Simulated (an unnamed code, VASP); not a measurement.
# Nb6 at 2 levels of theory: results, times and hardware

The system is a slab of composition Nb6. A relaxation of the atoms at the r²SCAN level (6 atoms, 13×13×1 k mesh) took 14 min in the unnamed code, on 1 thread of an Arm Neoverse N1.

Starting cell: 6 atoms, edges of 2.862, 2.862 and 26.683 Å, angles of 90°, 90° and 109.5°. Relaxation of the atoms, computed with the unnamed code. Further output: fields on a grid. Settings: plane waves to 500 eV with PAW; a 13×13×1 k mesh; no spin polarisation. r²SCAN took 14 min on 1 thread of an Arm Neoverse N1. Result: no gap.

Another structure of this composition, at the start: 6 atoms, edges of 4.907, 5.192 and 18.833 Å, angles of 90°. Relaxation of the atoms, computed with VASP 6.6.1. Settings: plane waves to 520 eV with PAW (Nb_sv); an 8×7×1 k mesh; no spin polarisation; PBEsol with 2 MPI ranks on an Intel Xeon 6975P-C (Granite Rapids). Result: no gap.

The r²SCAN run was launched with `dft run input.yaml --threads 1 --pin off --max-ram 2560MiB --backend cpu --events-out ev --progress --plain --runs-dir out`.

Times are wall-clock times, each measured once on a host shared with other jobs, which makes it rough. The unnamed code was a development build of December 2026, and later builds may differ in speed. Results belong to these settings; their convergence is not shown here.
